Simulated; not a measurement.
# C2H6OSSi at 11 levels of theory: results, times and hardware

C2H6OSSi (SMILES C=C(S)O[SiH3]) has 11 atoms, and is taken here as neutral and with spin multiplicity 1. A run at the CCSD(T)/def2-TZVPP level (261 basis functions) finished in 3.2 min, on 4 threads of an Arm Neoverse V1.

Neighbour distances include: C–S 1.77 Å, Si–O 1.67 Å, C–O 1.35 Å, C–C 1.33 Å. Single points, computed with an electronic-structure code. Each run used 4 threads of an Arm Neoverse V1.

| Method | Basis | Energy (hartree) | Correlation energy (hartree) | HOMO–LUMO gap (eV) | Dipole (D) | Wall time | Notes |
| --- | --- | --- | --- | --- | --- | --- | --- |
| BLYP-D4 | def2-TZVPP (261 functions) | −842.78133 | – | 4.58 | – | 2.6 s |  |
| revPBE-D4 | def2-TZVPP (261 functions) | −842.66196 | – | 4.64 | – | 2.7 s |  |
| B97M-V | def2-TZVPP (261 functions) | −842.62051 | – | 5.11 | – | 12 s |  |
| r²SCAN-D4 | def2-TZVPP (261 functions) | −842.67964 | – | 5.05 | 0.58 | 7.0 s | also forces |
| BHLYP-D4 | def2-TZVPP (261 functions) | −842.74000 | – | 8.69 | – | 4.3 s |  |
| HSE06-D4 | def2-TZVPP (261 functions) | −842.36051 | – | 5.94 | – | 4.5 s |  |
| PBE0-D4 | def2-TZVPP (261 functions) | −842.38317 | – | 6.72 | – | 4.2 s |  |
| PBE-QIDH | def2-TZVPP (261 functions) | −842.18207 | – | – | – | 7.5 s | 13 frozen orbitals |
| MP2 | def2-QZVPP (491 functions) | −841.59889 | −0.92476 | – | – | 30 s | 13 frozen orbitals |
| RPA@PBE | def2-TZVPP (261 functions) | −842.01752 | −1.43816 | – | – | 7.0 s | 13 frozen orbitals |
| CCSD(T) | def2-TZVPP (261 functions) | −841.59502 | −0.94859 | – | – | 3.2 min | 13 frozen orbitals |

At the same numerical settings on the same kind of machine, PBE-QIDH/def2-TZVPP took about 2.9 times as long as BLYP-D4/def2-TZVPP, RPA@PBE/def2-TZVPP about 2.7 times and CCSD(T)/def2-TZVPP about 76 times. No ratio to BLYP-D4/def2-TZVPP is drawn for r²SCAN-D4/def2-TZVPP or MP2/def2-QZVPP, since the runs differ in settings.

The CCSD(T)/def2-TZVPP run was launched with `dft run in.yaml --threads 4 --pin off --events-out ev --progress --plain --max-ram 10444MiB`.

Times are wall-clock times, each measured once on a host shared with other jobs, which makes it rough. The times of the program are those of a development build of December 2026. Unless noted, its times include a search for a lower state from other starts. The results hold for the settings shown, and need not be converged.
